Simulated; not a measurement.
# The cost of calculations on CsLiZnS2

The system is a crystal of composition CsLiZnS2. A run at the HSE06 level (5 atoms, 6×6×6 k mesh) finished in 3.6 min, on 4 threads of an Intel Xeon 6975P-C (Granite Rapids). Every run below took under five minutes.

Cell: 5 atoms, space group I-4m2, edges of 7.632 Å, angles of 149.3°, 149.3° and 44°, 23.13 Å³ per atom. Single points with forces and stress, computed with an electronic-structure code. Settings: no spin polarisation.

| Method | Basis | k mesh | Gap (eV) | Pressure (GPa) | Largest force (eV/Å) | Wall time | Hardware | Notes |
| --- | --- | --- | --- | --- | --- | --- | --- | --- |
| PBE | PAW, 420 eV | 6×6×6 | 2.62 | 1.1 | 0.148 | 2.4 s | 4 threads, Intel Xeon Platinum 8488C (Sapphire Rapids) |  |
| r²SCAN | PAW, 500 eV | 8×8×8 | 3.19 | 0.0 | 0.003 | 5.5 s | 4 threads, Intel Xeon 6975P-C (Granite Rapids) | also bands on a path |
| HSE06 | PAW, 420 eV | 6×6×6 | 3.76 | 0.4 | 0.036 | 3.6 min | 4 threads, Intel Xeon 6975P-C (Granite Rapids) | also bands on a path |
| PBE0 | PAW, 420 eV | 6×6×6 | 4.44 | 0.3 | 0.031 | 3.7 min | 4 threads, Intel Xeon 6975P-C (Granite Rapids) | also bands on a path and fields on a grid |
| dielectric-dependent PBE hybrid | PAW, 420 eV | 6×6×6 | 4.20 | 0.4 | 0.045 | 3.5 min | 4 threads, Intel Xeon 6975P-C (Granite Rapids) | also bands on a path |

No ratio to PBE is drawn for the higher levels, since the runs differ in hardware and settings. From PBE to HSE06 the gap goes from 2.62 to 3.76 eV.

Starting cell: 5 atoms, space group I-4m2, edges of 7.696 Å, angles of 149.3°, 149.3° and 44°, 23.76 Å³ per atom. Relaxations of cell and atoms, computed with an electronic-structure code. Settings: an 8×8×8 k mesh; no spin polarisation. Each one ran with 4 threads of an Intel Xeon 6975P-C (Granite Rapids).

| Method | Basis | Relaxed volume (Å³/atom) | Gap (eV) | Wall time | Notes |
| --- | --- | --- | --- | --- | --- |
| LDA | PAW, 420 eV | 21.17 | 2.70 | 13 s |  |
| r²SCAN | PAW, 500 eV | 23.13 | 3.19 | 22 s | also fields on a grid |

No ratio is drawn from the two times, since the runs differ in settings.

The HSE06 run was launched with `dft run input.yaml --threads 4 --pin off --max-ram 5529MiB --backend cpu --events-out ev --progress --plain --runs-dir out`.

Times are wall-clock times, each measured once on a shared host, where other jobs can slow it. The program was a development build of December 2026, and later builds may differ in speed. Gaps are read on the k mesh, which can miss the band edges. The results hold for the settings shown, and need not be converged.
